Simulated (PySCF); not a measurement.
# The cost of calculations on C6H6BCl

C6H6BCl (SMILES ClBc1ccccc1) has 14 atoms, and is taken here as neutral and with spin multiplicity 1. A TDDFT calculation at the PBE0/def2-SVPD level (215 basis functions) finished in 31 s in PySCF, on 1 thread of an Arm Neoverse V2. Every run below took under a minute.

Neighbour distances include: B–Cl 1.70 Å, C–C 1.38 to 1.40 Å, B–C 1.55 Å, C–H 1.08 Å. TDDFT calculations with polarisability, run with PySCF 2.14.0 (with in-house routines). Settings: def2-SVPD (215 functions); density fitting. Hardware for each run: 1 thread of an Arm Neoverse V2.

| Method | Lowest singlet excitation (eV) | HOMO–LUMO gap (eV) | Wall time | Notes |
| --- | --- | --- | --- | --- |
| HCTH407 | 4.24 | 3.88 | 26 s | 3 singlets and 2 triplets |
| PBE0 | 4.65 | 5.63 | 31 s | 6 singlets and 2 triplets |

No cost ratio is given, since the runs differ in settings.

Times are wall-clock times, each measured once on a host shared with other jobs, which makes it rough. The results hold for the settings shown, and need not be converged.
